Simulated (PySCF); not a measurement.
CH2N2: results and run times by method

CH2N2 (SMILES [CH]=[N+]=N) has 5 atoms, and is taken here with a charge of +1 and with spin multiplicity 2. A run at the PBE0-D3(BJ)/def2-TZVP level (105 basis functions) finished in 2.3 s in PySCF, on 1 thread of an Arm Neoverse V1. Every run below took under ten seconds.

Neighbour distances: N–N 1.25 Å, C–N 1.16 Å, N–H 1.04 Å, C–H 1.09 Å. Single points, run with PySCF 2.14.0 (with in-house routines). Settings: def2-TZVP (105 functions); unrestricted; density fitting. Hardware for each run: 1 thread of an Arm Neoverse V1.

Method       Energy (hartree)  Wall time
LDA          −147.18779        2.7 s
PBE0-D3(BJ)  −148.25895        2.3 s

No ratio is drawn from the two times, because of a very short run.

Each time is the wall time of a single run on a host shared with other jobs, which makes it rough. The results hold for the settings shown, and need not be converged.
